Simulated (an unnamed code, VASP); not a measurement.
# Zr3O7 at 2 levels of theory: results, times and hardware

The system is a slab of composition Zr3O7. A run at the r²SCAN+rVV10 level (10 atoms, 12×12×1 k mesh) needed 43 s in the unnamed code, on 4 threads of an Arm Neoverse V1.

Cell: 10 atoms, edges of 3.617, 3.617 and 27.529 Å, angles of 90°, 90° and 120°. Single point with forces and stress, computed with VASP 6.6.1. Settings: plane waves to 520 eV with PAW (O, Zr_sv); a 12×12×1 k mesh; no spin polarisation; PBE with 1 MPI rank on an Intel Xeon. Result: no gap, largest force 0.108 eV/Å.

Another structure of this composition: 10 atoms, edges of 3.591, 3.591 and 26.866 Å, angles of 90°, 90° and 120°. Single point with forces, run with the unnamed code. Settings: plane waves to 500 eV with PAW (an earlier set); a 12×12×1 k mesh; no spin polarisation. r²SCAN+rVV10 took 43 s on 4 threads of an Arm Neoverse V1. Result: no gap, largest force 1.960 eV/Å.

The forces show that the atoms are well away from equilibrium.

The r²SCAN+rVV10 run was launched with `dft run input.yaml --threads 4 --pin off --max-ram 11264MiB --backend cpu --events-out ev --progress --plain --runs-dir out`.

Times are wall-clock times, each measured once on a shared host, where other jobs can slow it. The unnamed code was a development build of December 2026, and later builds may differ in speed. Results belong to these settings; their convergence is not shown here.
